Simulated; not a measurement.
# The cost of calculations on Al2HO

Al2HO has 4 atoms, and is taken here as neutral and with spin multiplicity 2. A run at the CCSDT(Q)/cc-pVTZ level (112 basis functions) finished in 63 s, on one NVIDIA H100 GPU and 2 threads of an AMD EPYC 7R13 (Zen 3).

Neighbour distances: Al–Al 2.34 Å, Al–O 1.65 Å, O–H 0.95 Å. Single points, run with an electronic-structure code.

| Method | Basis | Energy (hartree) | Correlation energy (hartree) | Wall time | Hardware | Notes |
| --- | --- | --- | --- | --- | --- | --- |
| PBE | cc-pVTZ (112 functions) | −560.35482 | – | 3.5 s | 1 × NVIDIA H100 + 2 threads, AMD EPYC 7R13 (Zen 3) | unrestricted |
| revPBE | cc-pVTZ (112 functions) | −560.57558 | – | 4.1 s | 1 × NVIDIA H100 + 2 threads, AMD EPYC 7R13 (Zen 3) | unrestricted |
| r²SCAN | cc-pVTZ (112 functions) | −560.61168 | – | 5.5 s | 1 × NVIDIA H100 + 2 threads, AMD EPYC 7R13 (Zen 3) | unrestricted |
| HF | cc-pVTZ (112 functions) | −559.31713 | – | 12 s | 1 thread, AMD EPYC 7R13 (Zen 3) | unrestricted |
| B3LYP | cc-pVTZ (112 functions) | −560.74696 | – | 1.8 s | 1 × NVIDIA H100 + 2 threads, AMD EPYC 7R13 (Zen 3) | unrestricted |
| PBE0 | cc-pVTZ (112 functions) | −560.39667 | – | 2.8 s | 1 × NVIDIA H100 + 2 threads, AMD EPYC 7R13 (Zen 3) | unrestricted |
| ωB97M-V | cc-pVTZ (112 functions) | −560.65180 | – | 3.8 s | 1 × NVIDIA H100 + 2 threads, AMD EPYC 7R13 (Zen 3) | unrestricted |
| B2PLYP | cc-pVTZ (112 functions) | −560.42455 | – | 3.3 s | 1 × NVIDIA H100 + 2 threads, AMD EPYC 7R13 (Zen 3) | 11 frozen orbitals; unrestricted |
| MP2 | STO-3G (24 functions) | −552.34097 | −0.07961 | 0.42 s | 1 thread, Arm Neoverse V2 | 11 frozen orbitals; unrestricted |
| RPA@PBE | cc-pVTZ (112 functions) | −559.88545 | −0.60328 | 5.5 s | 1 × NVIDIA H100 + 2 threads, AMD EPYC 7R13 (Zen 3) | 11 frozen orbitals; unrestricted |
| MRCISD+Q(9,9) | cc-pVDZ (55 functions) | −559.57771 | – | 67 s | 1 thread, Arm Neoverse V2 | frozen core; restricted open-shell |
| CCSD(T) | cc-pVTZ (112 functions) | −559.70368 | −0.38653 | 11 s | 1 × NVIDIA H100 + 2 threads, AMD EPYC 7R13 (Zen 3) | 11 frozen orbitals; unrestricted |
| CCSDT(Q) | cc-pVTZ (112 functions) | −559.70638 | −0.38923 | 63 s | 1 × NVIDIA H100 + 2 threads, AMD EPYC 7R13 (Zen 3) | 11 frozen orbitals; unrestricted |

No ratio to PBE/cc-pVTZ is drawn for the higher levels, because of different hardware or settings or searches for a lower state. ⟨S²⟩ of the unrestricted determinant reaches 1.31, against 0.75 for a pure spin state. CCSDT(Q)/cc-pVTZ lies 2.70 millihartree below CCSD(T)/cc-pVTZ. The T1 diagnostic reaches 0.098, so coupled cluster is less dependable here than usual.

The CCSDT(Q)/cc-pVTZ run was launched with `dft run in.yaml --threads 2 --pin off --events-out ev --progress --plain --max-ram 15360MiB --backend cuda --devices 0, --max-vram 18GiB`.

Each time is the wall time of a single run on a host shared with other jobs, which makes it rough. Other jobs may have used the GPU too. The times of the program are those of a development build of December 2026. Unless noted, its times include a search for a lower state from other starts. Results belong to these settings; their convergence is not shown here.
